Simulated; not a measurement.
What HF and r²SCAN cost for CHF2Ge

CHF2Ge (SMILES F.[C][Ge].[F-]) has 5 atoms, and is taken here with a charge of −1 and with spin multiplicity 1. A run at the r²SCAN-D4/def2-SVPD level (112 basis functions) finished in 1.6 s, on 2 threads of an Intel Xeon Platinum 8259CL (Cascade Lake). Every run below took under ten seconds.

Neighbour distances: Ge–C 1.72 Å, F–H 1.00 Å. No bond of normal length joins CGe, HF and F, which come within 1.38 Å. Single points, run with an electronic-structure code. Each run used 2 threads of an Intel Xeon Platinum 8259CL (Cascade Lake).

Method     Basis                      Energy (hartree)  HOMO–LUMO gap (eV)  Wall time  Notes
r²SCAN-D4  def2-SVPD (112 functions)  −2314.75667       0.96                1.6 s      no search from other starts
HF         STO-3G (34 functions)      −2285.31836       –                   0.22 s

No cost ratio is given, since the runs differ in settings.

The r²SCAN-D4/def2-SVPD run was launched with:
    dft run input.yaml --threads 2 --pin off --max-ram 4350MiB --events-out events.jsonl --progress --plain --runs-dir runs

Each time is the wall time of a single run on a host shared with other jobs, which makes it rough. The program was a development build of December 2026, and later builds may differ in speed. Unless noted, its times include a search for a lower state from other starts. The results hold for the settings shown, and need not be converged.
